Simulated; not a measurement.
# How long does CCSD(T) take for C6H7O2P?

C6H7O2P (SMILES COc1cc(O)ccp1) has 16 atoms, and is taken here as neutral and with spin multiplicity 1. A run at the CCSD(T)/def2-SVP level (165 basis functions) took 2.7 min, on 2 threads of an Arm Neoverse V2. Every run below took under five minutes.

Neighbour distances include: C–P 1.75 to 1.78 Å, C–O 1.35 to 1.41 Å, C–C 1.38 to 1.41 Å, O–H 0.97 Å. Single points, run with an electronic-structure code. Hardware for each run: 2 threads of an Arm Neoverse V2.
- MP2 (def2-TZVPP, 388 functions; 13 frozen orbitals): 36 s; energy −723.44702 hartree, correlation energy −1.57710 hartree
- CCSD(T) (def2-SVP, 165 functions; 13 frozen orbitals): 2.7 min; energy −722.69315 hartree, correlation energy −1.37863 hartree

No cost ratio is given, since the runs differ in settings.

Another geometry was used too. Neighbour distances include: C–P 1.73 to 1.76 Å, C–O 1.36 to 1.40 Å, C–C 1.37 to 1.40 Å, O–H 0.97 Å. Single point, run with an electronic-structure code. Settings: def2-SVP (165 functions); no search from other starts. r²SCAN-D4 took 5.7 s on 2 threads of an Arm Neoverse V2. Result: energy −724.00795 hartree, HOMO–LUMO gap 3.94 eV.

The CCSD(T)/def2-SVP run was launched with `dft run input.yaml --threads 2 --pin off --max-ram 5220MiB --events-out events.jsonl --progress --plain --runs-dir runs`.

Each time is the wall time of a single run on a host shared with other jobs, which makes it rough. The program was a development build of December 2026, and later builds may differ in speed. Unless noted, its times include a search for a lower state from other starts. Results belong to these settings; their convergence is not shown here.
